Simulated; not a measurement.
# How long does CCSD(T) take for GeH3SeF?

GeH3SeF (SMILES [F][GeH-][SeH2+]) has 6 atoms, and is taken here as neutral and with spin multiplicity 1. A run at the CCSD(T)/def2-TZVP level (145 basis functions) finished in 34 s, on 2 threads of an Arm Neoverse V2.

Neighbour distances: Ge–Se 2.77 Å, Ge–F 1.79 Å, Se–H 1.47 Å, Ge–H 1.62 Å. Single points, run with an electronic-structure code. Each run used 2 threads of an Arm Neoverse V2.
- PBE0 (def2-TZVPD, 178 functions; also forces): 4.8 s; energy −4579.61878 hartree, HOMO–LUMO gap 5.23 eV, dipole 3.07 D
- CCSD(T) (def2-TZVP, 145 functions; 19 frozen orbitals): 34 s; energy −4577.26389 hartree, correlation energy −0.81638 hartree

No ratio is drawn from the two times, since the runs differ in settings.

Another geometry was used too. Neighbour distances: Ge–Se 2.94 Å, Ge–F 1.83 Å, Se–H 1.43 to 1.44 Å, Ge–H 1.69 Å. Single point, run with an electronic-structure code. Settings: def2-SVP (93 functions); no search from other starts. r²SCAN-D4 took 1.4 s on 2 threads of an Arm Neoverse V2. Result: energy −4579.51532 hartree.

The CCSD(T)/def2-TZVP run was launched with `dft run input.yaml --threads 2 --pin off --max-ram 4350MiB --events-out events.jsonl --progress --plain --runs-dir runs`.

Times are wall-clock times, each measured once on a shared host, where other jobs can slow it. The times of the program are those of a development build of December 2026. Unless noted, its times include a search for a lower state from other starts. The results hold for the settings shown, and need not be converged.
